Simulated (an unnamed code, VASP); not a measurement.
# Ga4Si4C4N4: results and run times by method

The system is an interface cell of composition Ga4Si4C4N4. A run at the HSE06 level (16 atoms, 3×4×1 k mesh) took 25 min in VASP, on one NVIDIA H100 GPU and 4 MPI ranks on an AMD EPYC 7R13 (Zen 3).

Cell: 16 atoms, edges of 5.223, 3.183 and 10.737 Å, angles of 90°. Single points with forces and stress, computed with VASP 6.6.1. Settings: no spin polarisation.
- PBEsol (plane waves to 520 eV with PAW (C, Ga_d, N, Si); 4×6×2 mesh): 5.0 min with 1 MPI rank on an Intel Xeon (Emerald Rapids); gap 2.63 eV, largest force 0.029 eV/Å
- r²SCAN (plane waves to 580 eV with PAW (C, Ga_d, N, Si); 3×4×1 mesh): 5.3 min with 1 MPI rank on an Intel Xeon (Emerald Rapids); gap 3.06 eV, largest force 0.168 eV/Å
- HSE06 (plane waves to 520 eV with PAW (C, Ga_d, N, Si); 3×4×1 mesh; PRECFOCK = Fast): 25 min on one NVIDIA H100 GPU and 4 MPI ranks on an AMD EPYC 7R13 (Zen 3); gap 3.82 eV, largest force 0.164 eV/Å

No ratio to PBEsol is drawn for r²SCAN or HSE06, since the runs differ in hardware or settings. The times of r²SCAN and HSE06 include a first step with PBE, which took 1.7 min and 57 s. A busy host probably lengthened the run of HSE06.

Another structure of this composition: 16 atoms, edges of 3.217, 4.549 and 12.561 Å, angles of 90°. Single points, run with the unnamed code. Settings: no spin polarisation. Hardware for each run: one NVIDIA H100 GPU and 2 threads of an AMD EPYC 7R13 (Zen 3).
- r²SCAN (plane waves to 500 eV with PAW (an earlier set); 8×6×2 mesh; also forces): gap 2.39 eV, largest force 0.152 eV/Å
- HSE06 (plane waves to 420 eV with PAW (an earlier set); 6×4×2 mesh): gap 2.90 eV

Another structure of this composition, at the start: 16 atoms, edges of 3.183, 3.183 and 20.409 Å, angles of 90°, 90° and 120°. Relaxation of the atoms and part of the cell, computed with the unnamed code. Further output: populations and fields on a grid. Settings: plane waves to 500 eV with PAW; a 9×9×1 k mesh; no spin polarisation. r²SCAN result: gap 1.86 eV.

Each step of the HSE06 (VASP) run was launched with `mpirun -np 4 vasp_std > vasp.out`.

Times are wall-clock times, each measured once on a host shared with other jobs, which makes it rough. Other jobs may have used the GPU too. Gaps lie between the cell's highest filled and lowest empty level on the k mesh. Results belong to these settings; their convergence is not shown here.
